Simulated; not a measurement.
Fe2O at 7 levels of theory: results, times and hardware

Fe2O has 3 atoms, and is taken here as neutral and with spin multiplicity 1. A run at the MP2/def2-TZVP level (121 basis functions) finished in 32 s, on 4 threads of an Arm Neoverse V2, building on an earlier run. Every run below took under five minutes.

Neighbour distances: Fe–Fe 3.23 Å, Fe–O 1.62 Å. Single points, run with an electronic-structure code. Settings: def2-TZVP (121 functions); started from an earlier run. Each run used 4 threads of an Arm Neoverse V2.

Method        Energy (hartree)  Correlation energy (hartree)  HOMO–LUMO gap (eV)  Wall time  Notes
LDA           −2597.14723       –                             –                   2.4 s      no search from other starts
revPBE-D4     −2602.34110       –                             –                   6.0 s      no search from other starts
r²SCAN-D4     −2602.40181       –                             –                   16 s       no search from other starts
CAM-B3LYP-D4  −2602.52282       –                             3.78                15 s       no search from other starts
PBE0-D4       −2601.86662       –                             2.30                2.6 min
r²SCAN0-D4    −2602.19723       –                             1.82                93 s       no search from other starts
MP2           −2600.47586       −1.19451                      –                   32 s       11 frozen orbitals; no search from other starts

No ratio to LDA is drawn for the higher levels, because of different settings or a start from an earlier run.

The MP2 run was launched with:
    dft run in.yaml --threads 4 --pin off --events-out ev --progress --plain --max-ram 3916MiB

Times are wall-clock times, each measured once on a shared host, where other jobs can slow it. The program was a development build of December 2026, and later builds may differ in speed. Unless noted, its times include a search for a lower state from other starts. The results hold for the settings shown, and need not be converged.
